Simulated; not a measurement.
# How long does HSE06 take for Li63CdO32?

The system is a supercell of composition Li63CdO32 with a charge of +1 per cell. A run at the HSE06 level (96 atoms, 1×1×1 shifted k mesh) needed 12 s, on one NVIDIA GB200 GPU and 8 threads of an Arm Neoverse V2.

Cell: 96 atoms, edges of 9.160 Å, angles of 90°, 8.01 Å³ per atom. Single points with forces, populations and analysis of states, computed with an electronic-structure code. Settings: a 1×1×1 shifted k mesh; no spin polarisation; symmetry off. Hardware for each run: one NVIDIA GB200 GPU and 8 threads of an Arm Neoverse V2.
- r²SCAN (plane waves to 500 eV with PAW): 3.4 s; gap 4.62 eV, largest force 0.039 eV/Å
- HSE06 (plane waves to 420 eV with PAW): 12 s; gap 5.75 eV, largest force 0.115 eV/Å

No ratio is drawn from the two times, since the runs differ in settings.

The HSE06 run was launched with `dft run in.yaml --threads 8 --pin off --max-ram 118750MiB --runs-dir r --events-out ev --progress --plain --backend cuda --devices 0, --max-vram 170GiB`.

Each time is the wall time of a single run on a shared host, where other jobs can slow it. Other jobs may have used the GPU too. The program was a development build of December 2026, and later builds may differ in speed. Gaps lie between the cell's highest filled and lowest empty level on the k mesh. The results hold for the settings shown, and need not be converged.
